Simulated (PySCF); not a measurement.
# C7H6O4Se at 2 levels of theory: results, times and hardware

C7H6O4Se (SMILES COC(=O)c1ccc([SeH])c(=O)o1) has 18 atoms, and is taken here as neutral and with spin multiplicity 1. A run at the B3LYP/def2-SVP level (216 basis functions) finished in 22 s in PySCF, on 1 thread of an Arm Neoverse V1. Every run below took under five minutes.

Neighbour distances include: C–Se 1.87 Å, C–O 1.21 to 1.42 Å, C–C 1.36 to 1.49 Å, Se–H 1.44 Å. NMR calculation, computed with PySCF 2.14.0 (with in-house routines). Settings: 6-31G* (198 functions); density fitting. ωB97X-D took 62 s on 1 thread of an Arm Neoverse V1. Result: mean C shielding 70.9 ppm, mean H shielding 27.12 ppm, HOMO–LUMO gap 7.36 eV.

The geometry is the same as above. Single point, computed with PySCF 2.14.0 (with in-house routines). Settings: def2-SVP (216 functions); density fitting. B3LYP took 22 s on 1 thread of an Arm Neoverse V1. Result: energy −2972.11180 hartree, HOMO–LUMO gap 3.64 eV, dipole 1.60 D.

Times are wall-clock times, each measured once on a host shared with other jobs, which makes it rough. The results hold for the settings shown, and need not be converged.
